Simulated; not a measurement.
# Pt2Cu at 6 levels of theory: results, times and hardware

Pt2Cu has 3 atoms, and is taken here with a charge of −1 and with spin multiplicity 1. A run at the CCSD(T)/def2-TZVPD level (134 basis functions) needed 76 s, on 4 threads of an Arm Neoverse V1, building on an earlier run. Every run below took under five minutes.

Neighbour distances: Pt–Pt 2.38 Å, Pt–Cu 2.34 Å. Single points, run with an electronic-structure code. Settings: def2-TZVPD (134 functions); no search from other starts; core potential; started from an earlier run. Hardware for each run: 4 threads of an Arm Neoverse V1.
- PBE-D4 (also forces): 2.3 s; energy −1879.13035 hartree
- B97M-V: 8.5 s; energy −1878.87941 hartree, HOMO–LUMO gap 0.22 eV
- r²SCAN-D4: 4.4 s; energy −1879.34853 hartree, HOMO–LUMO gap 0.22 eV
- PBE0-D4: 3.1 s; energy −1878.98214 hartree, HOMO–LUMO gap 1.75 eV
- B2PLYP (9 frozen orbitals): 6.5 s; energy −1878.57461 hartree
- CCSD(T) (9 frozen orbitals): 76 s; energy −1877.01424 hartree, correlation energy −1.29805 hartree

No ratio to PBE-D4 is drawn for the higher levels, since the runs differ in settings. The highest filled level lies above zero in at least one run, where the extra charge is then held only by the finite basis. The T1 diagnostic reaches 0.051, so coupled cluster is less dependable here than usual.

The CCSD(T) run was launched with `dft run in.yaml --threads 4 --pin off --events-out ev --progress --plain --max-ram 3916MiB`.

Times are wall-clock times, each measured once on a host shared with other jobs, which makes it rough. The program was a development build of December 2026, and later builds may differ in speed. The results hold for the settings shown, and need not be converged.
